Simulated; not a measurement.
# NaZnF3 at 3 levels of theory: results, times and hardware

The system is a crystal of composition NaZnF3. A run at the HSE06 level (5 atoms, 4×4×4 k mesh) finished in 10 s, on 4 threads of an Arm Neoverse V1. Every run below took under a minute.

Cell: 5 atoms, space group Pm-3m, edges of 3.980 Å, angles of 90°, 12.61 Å³ per atom. Single points with forces and stress, computed with an electronic-structure code. Settings: no spin polarisation.

| Method | Basis | k mesh | Gap (eV) | Pressure (GPa) | Wall time | Hardware | Notes |
| --- | --- | --- | --- | --- | --- | --- | --- |
| PBE | PAW, 420 eV | 6×6×6 | 3.28 | 4.5 | 0.80 s | 4 threads, Arm Neoverse V2 | also bands on a path |
| r²SCAN | PAW, 500 eV | 4×4×4 | 4.00 | 0.0 | 1.3 s | 4 threads, Arm Neoverse V1 |  |
| HSE06 | PAW, 420 eV | 4×4×4 | 5.68 | 1.7 | 10 s | 4 threads, Arm Neoverse V1 |  |

No ratio to PBE is drawn for r²SCAN or HSE06, since the runs differ in hardware and settings.

The HSE06 run was launched with `dft run input.yaml --threads 4 --pin off --max-ram 4608MiB --backend cpu --events-out ev --progress --plain --runs-dir out`.

Times are wall-clock times, each measured once on a host shared with other jobs, which makes it rough. The times of the program are those of a development build of December 2026. Gaps are read on the k mesh, which can miss the band edges. Results belong to these settings; their convergence is not shown here.
